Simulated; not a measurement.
# What revPBE0 and PBE0 cost for C3H9AlO3

C3H9AlO3 has 16 atoms, and is taken here with a charge of −1 and with spin multiplicity 2. A run at the PBE0/def2-mTZVPP level (196 basis functions) took 9.0 s, on 4 threads of an Arm Neoverse V1. Every run below took under a minute.

Neighbour distances include: Al–O 1.68 to 1.69 Å, C–O 1.41 Å, C–C 1.51 to 1.52 Å, O–H 0.96 Å. Single points, computed with an electronic-structure code. Each one ran with 4 threads of an Arm Neoverse V1.

| Method | Basis | Energy (hartree) | Wall time | Notes |
| --- | --- | --- | --- | --- |
| PBE0 | def2-mTZVPP (196 functions) | −588.17997 | 9.0 s | restricted open-shell; scalar-relativistic |
| revPBE0-D3(BJ) | def2-SVPD (225 functions) | −587.49122 | 5.5 s | unrestricted; density fitting; also forces |
| r²SCANh-D4 | def2-TZVPP (354 functions) | −587.90616 | 37 s | unrestricted; also forces |

No ratio to PBE0/def2-mTZVPP is drawn for revPBE0-D3(BJ)/def2-SVPD or r²SCANh-D4/def2-TZVPP, since the runs differ in settings.

The PBE0/def2-mTZVPP run was launched with `dft run in.yaml --threads 4 --pin off --events-out ev --progress --plain --max-ram 11315MiB`.

Times are wall-clock times, each measured once on a host shared with other jobs, which makes it rough. The times of the program are those of a development build of December 2026. Unless noted, its times include a search for a lower state from other starts. The results hold for the settings shown, and need not be converged.
